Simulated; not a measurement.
C2H9NSi: results and run times by method

C2H9NSi (SMILES C[Si-](C)[NH3+]) has 13 atoms, and is taken here as neutral and with spin multiplicity 1. A run at the r²SCAN-D4/def2-SVP level (105 basis functions) finished in 1.8 s, on 2 threads of an Arm Neoverse V2.

Neighbour distances: Si–N 2.24 Å, Si–C 1.93 Å, N–H 1.01 Å, C–H 1.09 Å. Single points, computed with an electronic-structure code. Each one ran with 2 threads of an Arm Neoverse V2.

Method     Basis                     Energy (hartree)  Wall time  Notes
r²SCAN-D4  def2-SVP (105 functions)  −425.54475        1.8 s      no search from other starts
HF         STO-3G (33 functions)     −419.35708        0.12 s

No ratio is drawn from the two times, since the runs differ in settings.

The r²SCAN-D4/def2-SVP run was launched with:
    dft run input.yaml --threads 2 --pin off --max-ram 4350MiB --events-out events.jsonl --progress --plain --runs-dir runs

Times are wall-clock times, each measured once on a host shared with other jobs, which makes it rough. The program was a development build of December 2026, and later builds may differ in speed. Unless noted, its times include a search for a lower state from other starts. Results belong to these settings; their convergence is not shown here.
